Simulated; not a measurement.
# Mo2N6H12: results and run times by method

Mo2N6H12 has 20 atoms, and is taken here as neutral and with spin multiplicity 1. A run at the RPA@PBE/def2-TZVP level (338 basis functions) needed 24 s, on 4 threads of an Arm Neoverse V2, building on an earlier run. Every run below took under a minute.

Neighbour distances: Mo–Mo 2.21 Å, Mo–N 1.96 Å, N–H 1.03 Å. Single points, run with an electronic-structure code. Settings: no search from other starts. Each run used 4 threads of an Arm Neoverse V2.

| Method | Basis | Energy (hartree) | Correlation energy (hartree) | HOMO–LUMO gap (eV) | Wall time | Notes |
| --- | --- | --- | --- | --- | --- | --- |
| PBE-D4 | def2-TZVP (338 functions) | −472.20695 | – | 3.77 | 7.5 s | core potential; started from an earlier run; also forces |
| r²SCAN-D4 | def2-TZVP (338 functions) | −472.40558 | – | 4.02 | 12 s | core potential; started from an earlier run |
| HF | STO-3G (96 functions) | −8201.45201 | – | 12.07 | 1.7 s |  |
| HSE06-D4 | def2-TZVP (338 functions) | −472.07166 | – | 4.86 | 12 s | core potential; started from an earlier run |
| LC-ωPBE | def2-TZVP (338 functions) | −472.26211 | – | 9.85 | 9.5 s | core potential; started from an earlier run |
| PBE0-D4 | def2-TZVP (338 functions) | −472.09034 | – | 5.62 | 11 s | core potential; started from an earlier run |
| PBE-QIDH | def2-TZVP (338 functions) | −471.86676 | – | – | 22 s | 6 frozen orbitals; core potential; started from an earlier run |
| MP2 | def2-TZVP (338 functions) | −471.34870 | −2.44852 | – | 35 s | 6 frozen orbitals; core potential; started from an earlier run |
| RPA@PBE | def2-TZVP (338 functions) | −472.15970 | −3.38303 | – | 24 s | 6 frozen orbitals; core potential; started from an earlier run |

No ratio to PBE-D4/def2-TZVP is drawn for the higher levels, since the runs differ in settings.

The RPA@PBE/def2-TZVP run was launched with `dft run in.yaml --threads 4 --pin off --events-out ev --progress --plain --max-ram 8704MiB`.

Each time is the wall time of a single run on a shared host, where other jobs can slow it. The program was a development build of December 2026, and later builds may differ in speed. The results hold for the settings shown, and need not be converged.
